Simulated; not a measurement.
# Timings for CH5FNSi: r²SCAN, CCSD(T) and more

CH5FNSi (SMILES C[N-][SiH2]F) has 9 atoms, and is taken here with a charge of −1 and with spin multiplicity 1. A run at the CCSD(T)/def2-SVPD level (127 basis functions) needed 26 s, on 2 threads of an Arm Neoverse N1. Every run below took under a minute.

Neighbour distances include: Si–F 1.71 Å, Si–N 1.64 Å, C–N 1.42 Å, Si–H 1.51 to 1.53 Å. Single points, computed with an electronic-structure code. Hardware for each run: 2 threads of an Arm Neoverse N1.

| Method | Basis | Energy (hartree) | Correlation energy (hartree) | HOMO–LUMO gap (eV) | Wall time | Notes |
| --- | --- | --- | --- | --- | --- | --- |
| PBE0 | def2-TZVPD (202 functions) | −485.04439 | – | 4.73 | 8.4 s | also forces |
| MP2 | def2-TZVPPD (247 functions) | −484.53769 | −0.78926 | – | 8.4 s | 8 frozen orbitals |
| CCSD(T) | def2-SVPD (127 functions) | −484.12389 | −0.70635 | – | 26 s | 8 frozen orbitals |

No ratio to PBE0/def2-TZVPD is drawn for MP2/def2-TZVPPD or CCSD(T)/def2-SVPD, since the runs differ in settings.

Another geometry was used too. Neighbour distances include: Si–F 1.65 Å, Si–N 1.64 Å, C–N 1.42 Å, Si–H 1.50 Å. Single point, computed with an electronic-structure code. Settings: def2-SVPD (127 functions); no search from other starts. r²SCAN-D4 took 4.2 s on 2 threads of an Arm Neoverse N1. Result: energy −484.91999 hartree.

The CCSD(T)/def2-SVPD run was launched with `dft run input.yaml --threads 2 --pin off --max-ram 4350MiB --events-out events.jsonl --progress --plain --runs-dir runs`.

Each time is the wall time of a single run on a shared host, where other jobs can slow it. The program was a development build of December 2026, and later builds may differ in speed. Unless noted, its times include a search for a lower state from other starts. The results hold for the settings shown, and need not be converged.
